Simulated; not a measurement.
Timings for InNHO: r²SCAN and PBE0

InNHO (SMILES [NH]1[O+]=[In-2]1) has 4 atoms, and is taken here with a charge of −1 and with spin multiplicity 3, which need not be its ground state. A run at the PBE0/def2-TZVPD level (142 basis functions) needed 13 s, on 1 thread of an Arm Neoverse V2.

Neighbour distances: In–O 2.15 Å, In–N 2.22 Å, N–O 1.46 Å, N–H 1.03 Å. Single point, run with an electronic-structure code. Settings: def2-TZVPD (142 functions); unrestricted; core potential. PBE0 took 13 s on 1 thread of an Arm Neoverse V2. Result: energy −320.55263 hartree.

Another geometry was used too. Neighbour distances: In–O 2.05 Å, In–N 2.12 Å, N–O 1.50 Å, N–H 1.03 Å. Single point, computed with an electronic-structure code. Settings: def2-SVPD (83 functions); unrestricted; no search from other starts; core potential. r²SCAN-D4 took 3.9 s on 1 thread of an Arm Neoverse V2. Result: energy −320.52610 hartree.

The PBE0/def2-TZVPD run was launched with:
    dft run input.yaml --threads 1 --pin off --max-ram 2610MiB --events-out events.jsonl --progress --plain --runs-dir runs

Each time is the wall time of a single run on a shared host, where other jobs can slow it. The times of the program are those of a development build of December 2026. Unless noted, its times include a search for a lower state from other starts. The results hold for the settings shown, and need not be converged.
